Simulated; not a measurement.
# BeGeP2: results and run times by method

The system is a crystal of composition BeGeP2. A run at the HSE06 level (8 atoms, 4×4×4 k mesh) took 1.9 min, on 4 threads of an Arm Neoverse V1. Every run below took under five minutes.

Cell: 8 atoms, space group I-42d, edges of 6.363 Å, angles of 131.9°, 131.9° and 70.4°, 17.47 Å³ per atom. Single points with forces, stress and bands on a path, run with an electronic-structure code. Settings: no spin polarisation. Each one ran with 4 threads of an Arm Neoverse V1.

| Method | Basis | k mesh | Gap (eV) | Pressure (GPa) | Largest force (eV/Å) | Wall time | Notes |
| --- | --- | --- | --- | --- | --- | --- | --- |
| PBE | PAW, 420 eV | 8×8×8 | 0.96 | 1.7 | 0.268 | 13 s |  |
| r²SCAN | PAW, 500 eV | 8×8×8 | 1.17 | 0.0 | 0.002 | 18 s | also fields on a grid |
| HSE06 | PAW, 420 eV | 4×4×4 | 1.65 | −0.4 | 0.025 | 1.9 min | also fields on a grid |
| PBE0 | PAW, 420 eV | 4×4×4 | 2.31 | −0.6 | 0.002 | 1.9 min |  |

No ratio to PBE is drawn for r²SCAN, HSE06 or PBE0, since the runs differ in settings.

Starting cell: 8 atoms, space group I-42d, edges of 6.337 Å, angles of 132°, 132° and 70.3°, 17.24 Å³ per atom. Relaxation of cell and atoms, run with an electronic-structure code. Settings: plane waves to 500 eV with PAW; a 6×6×6 k mesh; no spin polarisation. r²SCAN+rVV10 took 37 s on 4 threads of an Arm Neoverse V1. Result: relaxed volume 17.35 Å³/atom, gap 1.13 eV.

The HSE06 run was launched with `dft run input.yaml --threads 4 --pin off --max-ram 5529MiB --backend cpu --events-out ev --progress --plain --runs-dir out`.

Times are wall-clock times, each measured once on a host shared with other jobs, which makes it rough. The program was a development build of December 2026, and later builds may differ in speed. Gaps are read on the k mesh, which can miss the band edges. Results belong to these settings; their convergence is not shown here.
